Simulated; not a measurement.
Si9H14O at 10 levels of theory: results, times and hardware

Si9H14O has 24 atoms, and is taken here as neutral and with spin multiplicity 1. A run at the CCSD(T)/def2-TZVPP level took 2.5 min, on one NVIDIA H100 GPU and 4 threads of an AMD EPYC 7R13 (Zen 3). Every run below took under five minutes.

Neighbour distances: Si–Si 2.31 to 2.37 Å, Si–O 1.99 Å, Si–H 1.50 Å, O–H 0.97 to 0.98 Å. Single points, computed with an electronic-structure code. Settings: def2-TZVPP. Hardware for each run: one NVIDIA H100 GPU and 4 threads of an AMD EPYC 7R13 (Zen 3).

Method     Energy (hartree)  Dipole (D)  Wall time  Notes
LDA        −2678.22034       4.94        5.2 s      also forces
PBE-D4     −2687.85314       5.07        6.2 s      also forces
B97M-V     −2688.56278       5.47        9.1 s      also forces
r²SCAN-D4  −2688.97399       5.33        8.9 s      also forces
B3LYP-D4   −2689.46655       5.31        10 s       also forces
PBE0-D4    −2688.10539       5.33        13 s       also forces
ωB97M-V    −2688.98421       5.52        16 s       also forces
PBE-QIDH   −2687.27521       –           12 s
MP2        −2684.86233       –           6.1 s
CCSD(T)    −2685.06692       –           2.5 min

No ratio to PBE-D4 is drawn for the higher levels, because of different settings or a GPU on a shared host.

Each time is the wall time of a single run on a host shared with other jobs, which makes it rough. Other jobs may have used the GPU too. The program was a development build of December 2026, and later builds may differ in speed. Unless noted, its times include a search for a lower state from other starts. The results hold for the settings shown, and need not be converged.
